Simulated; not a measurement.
# CH5AlSe2 at 2 levels of theory: results, times and hardware

CH5AlSe2 (SMILES [CH3][AlH][Se][SeH]) has 9 atoms, and is taken here as neutral and with spin multiplicity 1. A run at the r²SCAN-D4/def2-SVP level (121 basis functions) took 3.0 s, on 2 threads of an Intel Xeon Platinum 8488C (Sapphire Rapids).

Neighbour distances include: Se–Se 2.32 Å, Al–Se 2.36 Å, Al–C 1.98 Å, Se–H 1.46 Å. Single points, computed with an electronic-structure code. Each one ran with 2 threads of an Intel Xeon Platinum 8488C (Sapphire Rapids).
- r²SCAN-D4 (def2-SVP, 121 functions; no search from other starts): 3.0 s; energy −5085.94534 hartree
- HF (STO-3G, 55 functions): 0.78 s; energy −5026.52653 hartree

No ratio is drawn from the two times, since the runs differ in settings.

The r²SCAN-D4/def2-SVP run was launched with `dft run input.yaml --threads 2 --pin off --max-ram 4350MiB --events-out events.jsonl --progress --plain --runs-dir runs`.

Times are wall-clock times, each measured once on a shared host, where other jobs can slow it. The times of the program are those of a development build of December 2026. Unless noted, its times include a search for a lower state from other starts. Results belong to these settings; their convergence is not shown here.
